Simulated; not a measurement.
# The cost of calculations on C2H7FN2Si2

C2H7FN2Si2 has 14 atoms, and is taken here as neutral and with spin multiplicity 3, which need not be its ground state. A run at the CCSD(T)/def2-SVP level (141 basis functions) finished in 2.1 min, on 4 threads of an Arm Neoverse V1. Every run below took under five minutes.

Neighbour distances include: Si–Si 2.57 Å, Si–F 1.64 Å, Si–N 1.74 to 1.78 Å, C–N 1.39 Å. Single points, computed with an electronic-structure code. Settings: unrestricted. Each run used 4 threads of an Arm Neoverse V1.
- MP2 (def2-TZVPP, 337 functions; 15 frozen orbitals): 18 s; energy −867.40996 hartree, correlation energy −1.17558 hartree
- CCSD(T) (def2-SVP, 141 functions; 15 frozen orbitals): 2.1 min; energy −866.68873 hartree, correlation energy −1.01641 hartree

No ratio is drawn from the two times, since the runs differ in settings.

The CCSD(T)/def2-SVP run was launched with `dft run input.yaml --threads 4 --pin off --max-ram 7830MiB --events-out events.jsonl --progress --plain --runs-dir runs`.

Times are wall-clock times, each measured once on a host shared with other jobs, which makes it rough. The program was a development build of December 2026, and later builds may differ in speed. Unless noted, its times include a search for a lower state from other starts. Results belong to these settings; their convergence is not shown here.
